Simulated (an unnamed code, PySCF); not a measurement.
# The cost of calculations on C7H8

C7H8 has 15 atoms, and is taken here with a charge of +1 and with spin multiplicity 2. A run at the CCSD(T)/def2-TZVPP level (329 basis functions) finished in 44 s in the unnamed code, on one NVIDIA H100 GPU and 2 threads of an AMD EPYC 7R13 (Zen 3).

Neighbour distances: C–C 1.33 to 1.49 Å, C–H 1.08 to 1.10 Å. Single points, computed with the unnamed code. Settings: unrestricted. Each one ran with one NVIDIA H100 GPU and 2 threads of an AMD EPYC 7R13 (Zen 3).

| Method | Basis | Energy (hartree) | Correlation energy (hartree) | Wall time | Notes |
| --- | --- | --- | --- | --- | --- |
| PBE-D4 | def2-TZVPP (329 functions) | −270.97309 | – | 4.2 s |  |
| r²SCAN-D4 | def2-TZVPP (329 functions) | −271.16645 | – | 6.5 s |  |
| B3LYP-D4 | def2-TZVPP (329 functions) | −271.35417 | – | 5.5 s |  |
| PBE0-D4 | def2-TZVPP (329 functions) | −271.00196 | – | 7.0 s |  |
| ωB97M-V | def2-TZVPP (329 functions) | −271.19588 | – | 11 s |  |
| B2PLYP | def2-TZVPP (329 functions) | −271.07230 | – | 6.0 s | 7 frozen orbitals |
| MP2 | def2-QZVPP (639 functions) | −270.67406 | −1.12163 | 13 s | 7 frozen orbitals |
| CCSD(T) | def2-TZVPP (329 functions) | −270.70557 | −1.16462 | 44 s | 7 frozen orbitals |

No ratio to PBE-D4/def2-TZVPP is drawn for the higher levels, because of different settings or searches for a lower state.

Neighbour distances: C–C 1.33 to 1.49 Å, C–H 1.08 to 1.10 Å. Single points, run with PySCF 2.14.0. Settings: 6-31G* (114 functions); unrestricted. Each run used 1 thread of an Arm Neoverse V1.

| Method | Energy (hartree) | Notes |
| --- | --- | --- |
| PBE | −270.85806 |  |
| r²SCAN | −271.05570 |  |
| B3LYP | −271.22816 |  |
| B2PLYP | −270.90118 | 7 frozen orbitals |

The CCSD(T)/def2-TZVPP run was launched with `dft run in.yaml --threads 2 --pin off --events-out ev --progress --plain --max-ram 32768MiB --backend cuda --devices 0, --max-vram 18GiB`.

Each time is the wall time of a single run on a shared host, where other jobs can slow it. Other jobs may have used the GPU too. The times of the unnamed code are those of a development build of December 2026. Unless noted, its times include a search for a lower state from other starts. Results belong to these settings; their convergence is not shown here.
